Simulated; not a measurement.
# Sn2H4O6 at 6 levels of theory: results, times and hardware

Sn2H4O6 has 12 atoms, and is taken here as neutral and with spin multiplicity 1. A run at the CCSD(T)/def2-SVP level (156 basis functions) finished in 1.8 min, on 4 threads of an Arm Neoverse V2, building on an earlier run.

Neighbour distances include: Sn–Sn 3.36 Å, Sn–O 1.84 to 2.19 Å, O–O 1.45 Å, Sn–H 1.69 Å. Single points, computed with an electronic-structure code. Settings: no search from other starts; core potential; started from an earlier run. Each one ran with 4 threads of an Arm Neoverse V2.
- PBE-D4 (def2-TZVP, 310 functions; also forces): 4.9 s; energy −882.03699 hartree, HOMO–LUMO gap 2.43 eV, dipole 4.79 D
- r²SCAN-D4 (def2-TZVP, 310 functions): 7.5 s; energy −882.42840 hartree, HOMO–LUMO gap 2.86 eV
- LC-ωPBE (def2-TZVP, 310 functions): 5.5 s; energy −882.25087 hartree, HOMO–LUMO gap 9.74 eV
- PBE0-D4 (def2-TZVP, 310 functions): 8.0 s; energy −882.00165 hartree, HOMO–LUMO gap 4.79 eV
- r²SCAN0-D4 (def2-TZVP, 310 functions): 11 s; energy −882.26571 hartree, HOMO–LUMO gap 5.12 eV
- CCSD(T) (def2-SVP, 156 functions; 14 frozen orbitals): 1.8 min; energy −879.09019 hartree, correlation energy −1.45113 hartree

No ratio to PBE-D4/def2-TZVP is drawn for the higher levels, since the runs differ in settings.

The CCSD(T)/def2-SVP run was launched with `dft run in.yaml --threads 4 --pin off --events-out ev --progress --plain --max-ram 8704MiB`.

Times are wall-clock times, each measured once on a shared host, where other jobs can slow it. The times of the program are those of a development build of December 2026. The results hold for the settings shown, and need not be converged.
